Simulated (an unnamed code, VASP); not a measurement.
# The cost of calculations on PbSe

The system is a periodic cell of composition PbSe. A run at the G₀W₀@PBE level (4 atoms, 6×6×2 k mesh) took 6.1 min in the unnamed code, on 2 threads of an Intel Xeon Platinum 8259CL (Cascade Lake).

Cell: 4 atoms, edges of 5.174, 5.174 and 6.215 Å, angles of 90°, 90° and 120°, 36.02 Å³ per atom. Single points, run with the unnamed code. Settings: no spin polarisation.

| Method | Basis | k mesh | Gap (eV) | Pressure (GPa) | Largest force (eV/Å) | Wall time | Hardware | Notes |
| --- | --- | --- | --- | --- | --- | --- | --- | --- |
| PBE | PAW, 420 eV | 6×6×4 | 1.16 | 0.8 | 0.008 | 5.7 s | 4 threads, Intel Xeon at 2.5 GHz (Skylake/Cascade Lake) | also forces, stress and bands on a path |
| r²SCAN | PAW, 500 eV | 6×6×4 | 1.48 | 0.0 | 0.001 | 11 s | 4 threads, Intel Xeon at 2.5 GHz (Skylake/Cascade Lake) | also forces, stress, bands on a path and fields on a grid |
| HSE06 | PAW, 420 eV | 6×6×2 | 1.68 | 0.7 | 0.023 | 95 s | 4 threads, Arm Neoverse V1 | also forces, stress and bands on a path |
| HSE06 | PAW, 420 eV | 6×6×4 | 1.65 | 0.0 | 0.001 | 6.6 min | 4 threads, Intel Xeon at 2.5 GHz (Skylake/Cascade Lake) | also forces, stress, bands on a path and fields on a grid |
| G₀W₀@PBE | PAW, 420 eV | 6×6×2 | 1.44 | – | – | 6.1 min | 2 threads, Intel Xeon Platinum 8259CL (Cascade Lake) | 234 empty bands; screening to 80 eV; contour deformation |

No ratio to PBE is drawn for the higher levels, since the runs differ in hardware or settings. From PBE to HSE06 (6×6×4 mesh) the gap goes from 1.16 to 1.65 eV. The 1.44 eV of G₀W₀@PBE is a quasiparticle gap; its starting point has 1.13 eV.

The cell is the same as above. Single points with forces and stress, run with VASP 6.6.1. Settings: plane waves to 520 eV with PAW (Pb_d, Se); no spin polarisation.

| Method | k mesh | Gap (eV) | Pressure (GPa) | Largest force (eV/Å) |
| --- | --- | --- | --- | --- |
| PBE | 6×6×4 | 1.17 | 0.8 | 0.008 |
| r²SCAN | 6×6×4 | 1.48 | 0.0 | 0.001 |
| HSE06 | 6×6×2 | 1.69 | 0.6 | 0.022 |

The gap is 0.31 eV wider with r²SCAN than with PBE.

Starting cell: 4 atoms, edges of 5.208, 5.208 and 6.264 Å, angles of 90°, 90° and 120°, 36.78 Å³ per atom. Relaxations of cell and atoms, run with the unnamed code. Settings: a 6×6×4 k mesh; no spin polarisation. Each run used 2 threads of an Arm Neoverse V1.

| Method | Basis | Relaxed volume (Å³/atom) | Gap (eV) | Wall time | Notes |
| --- | --- | --- | --- | --- | --- |
| PBEsol | PAW, 420 eV | 34.89 | 1.04 | 32 s | also fields on a grid |
| r²SCAN | PAW, 500 eV | 36.02 | 1.48 | 34 s |  |

No ratio is drawn from the two times, since the runs differ in settings.

The G₀W₀@PBE run was launched with `dft run input.yaml --threads 2 --pin off --max-ram 3686MiB --backend cpu --events-out ev --progress --plain --runs-dir out`.

Each time is the wall time of a single run on a host shared with other jobs, which makes it rough. The unnamed code was a development build of December 2026, and later builds may differ in speed. Gaps are read on the k mesh, which can miss the band edges. Results belong to these settings; their convergence is not shown here.
